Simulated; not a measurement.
Timings for Rb2PtF6: PBEsol and r²SCAN

The system is a crystal of composition Rb2PtF6. A relaxation of cell and atoms at the r²SCAN+rVV10 level (9 atoms, 6×6×6 k mesh) finished in 52 s, on 4 threads of an Arm Neoverse V2.

Starting cell: 9 atoms, space group P-31m, edges of 6.324, 6.324 and 4.969 Å, angles of 90°, 90° and 120°, 19.12 Å³ per atom. Relaxation of cell and atoms, computed with an electronic-structure code. Further output: fields on a grid. Settings: plane waves to 500 eV with PAW; a 6×6×6 k mesh; no spin polarisation. r²SCAN+rVV10 took 52 s on 4 threads of an Arm Neoverse V2. Result: relaxed volume 18.71 Å³/atom, gap 3.32 eV.

Starting cell: 9 atoms, space group P-31m, edges of 5.628, 5.628 and 5.282 Å, angles of 90°, 90° and 120°, 16.10 Å³ per atom. Relaxation of cell and atoms, computed with an electronic-structure code. Settings: plane waves to 420 eV with PAW; a 6×6×4 k mesh; no spin polarisation. PBEsol took 36 s on 4 threads of an Arm Neoverse V2. Result: relaxed volume 19.12 Å³/atom, gap 2.73 eV.

The r²SCAN+rVV10 run was launched with:
    dft run input.yaml --threads 4 --pin off --max-ram 4608MiB --backend cpu --events-out ev --progress --plain --runs-dir out

Each time is the wall time of a single run on a host shared with other jobs, which makes it rough. The times of the program are those of a development build of December 2026. Gaps are read on the k mesh, which can miss the band edges. The results hold for the settings shown, and need not be converged.
